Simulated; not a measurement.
# How long does MP2 take for C6H18GaSb?

C6H18GaSb has 26 atoms, and is taken here as neutral and with spin multiplicity 1. A run at the MP2/def2-SVP level (232 basis functions) finished in 8.5 s, on 4 threads of an Arm Neoverse V2, building on an earlier run. Every run below took under a minute.

Neighbour distances: Ga–Sb 2.86 Å, C–Sb 2.18 Å, Ga–C 2.01 Å, C–H 1.11 Å. Single points, computed with an electronic-structure code. Settings: no search from other starts. Each run used 4 threads of an Arm Neoverse V2.

| Method | Basis | Energy (hartree) | Correlation energy (hartree) | HOMO–LUMO gap (eV) | Dipole (D) | Wall time | Notes |
| --- | --- | --- | --- | --- | --- | --- | --- |
| PBE-D4 | def2-TZVP (392 functions) | −2404.04955 | – | 4.83 | – | 8.5 s | core potential; started from an earlier run |
| B97M-V | def2-TZVP (392 functions) | −2404.30831 | – | 5.20 | – | 37 s | core potential; started from an earlier run |
| r²SCAN-D4 | def2-TZVP (392 functions) | −2404.61438 | – | 5.28 | – | 17 s | core potential; started from an earlier run |
| HF | STO-3G (93 functions) | −8387.22572 | – | 13.16 | – | 1.1 s |  |
| CAM-B3LYP-D4 | def2-TZVP (392 functions) | −2404.65284 | – | 9.02 | – | 23 s | core potential; started from an earlier run |
| PBE0-D4 | def2-TZVP (392 functions) | −2404.14786 | – | 6.77 | 3.73 | 31 s | core potential; started from an earlier run; also forces |
| MP2 | def2-SVP (232 functions) | −2400.99613 | −1.24100 | – | – | 8.5 s | 19 frozen orbitals; core potential; started from an earlier run |

No ratio to PBE-D4/def2-TZVP is drawn for the higher levels, because of different settings or a start from an earlier run.

The MP2/def2-SVP run was launched with `dft run in.yaml --threads 4 --pin off --events-out ev --progress --plain --max-ram 6963MiB`.

Each time is the wall time of a single run on a host shared with other jobs, which makes it rough. The times of the program are those of a development build of December 2026. Results belong to these settings; their convergence is not shown here.
